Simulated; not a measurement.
# The cost of calculations on C2H3NO

C2H3NO has 7 atoms, and is taken here with a charge of +1 and with spin multiplicity 2. A run at the CCSD(T)/def2-TZVPP level (166 basis functions) finished in 2.6 min, on 2 threads of an Arm Neoverse V1. Every run below took under five minutes.

Neighbour distances include: C–O 1.26 Å, C–N 1.32 Å, C–C 1.39 Å, N–H 1.00 to 1.01 Å. Single points, run with an electronic-structure code. Settings: unrestricted. Each run used 2 threads of an Arm Neoverse V1.

| Method | Basis | Energy (hartree) | Correlation energy (hartree) | Wall time | Notes |
| --- | --- | --- | --- | --- | --- |
| PBE-D4 | def2-TZVPP (166 functions) | −207.40541 | – | 2.9 s |  |
| r²SCAN-D4 | def2-TZVPP (166 functions) | −207.52767 | – | 6.5 s |  |
| B3LYP-D4 | def2-TZVPP (166 functions) | −207.63661 | – | 3.8 s |  |
| PBE0-D4 | def2-TZVPP (166 functions) | −207.39720 | – | 3.8 s |  |
| ωB97M-V | def2-TZVPP (166 functions) | −207.55455 | – | 12 s |  |
| B2PLYP | def2-TZVPP (166 functions) | −207.47406 | – | 11 s | 4 frozen orbitals |
| MP2 | def2-QZVPP (318 functions) | −207.19580 | −0.71717 | 1.7 min | 4 frozen orbitals |
| CCSD(T) | def2-TZVPP (166 functions) | −207.22262 | −0.75281 | 2.6 min | 4 frozen orbitals |

No ratio to PBE-D4/def2-TZVPP is drawn for the higher levels, because of different settings or searches for a lower state. ⟨S²⟩ of the unrestricted determinant reaches 1.28, against 0.75 for a pure spin state. The T1 diagnostic reaches 0.062, so coupled cluster is less dependable here than usual.

The CCSD(T)/def2-TZVPP run was launched with `dft run in.yaml --threads 2 --pin off --events-out ev --progress --plain --max-ram 4352MiB`.

Each time is the wall time of a single run on a shared host, where other jobs can slow it. The program was a development build of December 2026, and later builds may differ in speed. Unless noted, its times include a search for a lower state from other starts. The results hold for the settings shown, and need not be converged.
